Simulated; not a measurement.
# Timings for Li2BeSnS4: PBEsol and r²SCAN

The system is a crystal of composition Li2BeSnS4. A relaxation of cell and atoms at the r²SCAN+rVV10 level (8 atoms, 6×6×6 k mesh) took 38 s, on 4 threads of an Arm Neoverse V2. Every run below took under a minute.

Starting cell: 8 atoms, space group I-4, edges of 6.391 Å, angles of 128.7°, 128.7° and 75.5°, 19.36 Å³ per atom. Relaxation of cell and atoms, run with an electronic-structure code. Settings: plane waves to 500 eV with PAW; a 6×6×6 k mesh; no spin polarisation. r²SCAN+rVV10 took 38 s on 4 threads of an Arm Neoverse V2. Result: relaxed volume 19.46 Å³/atom, gap 3.02 eV.

Starting cell: 8 atoms, space group P1, edges of 6.381, 6.364 and 6.469 Å, angles of 128.1°, 128.4° and 76.8°, 19.61 Å³ per atom. Relaxation of cell and atoms, run with an electronic-structure code. Settings: plane waves to 420 eV with PAW; a 4×4×4 k mesh; no spin polarisation. PBEsol took 18 s on 4 threads of an Arm Neoverse V2. Result: relaxed volume 19.36 Å³/atom, gap 2.49 eV.

The r²SCAN+rVV10 run was launched with `dft run input.yaml --threads 4 --pin off --max-ram 4608MiB --backend cpu --events-out ev --progress --plain --runs-dir out`.

Times are wall-clock times, each measured once on a shared host, where other jobs can slow it. The times of the program are those of a development build of December 2026. Gaps are read on the k mesh, which can miss the band edges. The results hold for the settings shown, and need not be converged.
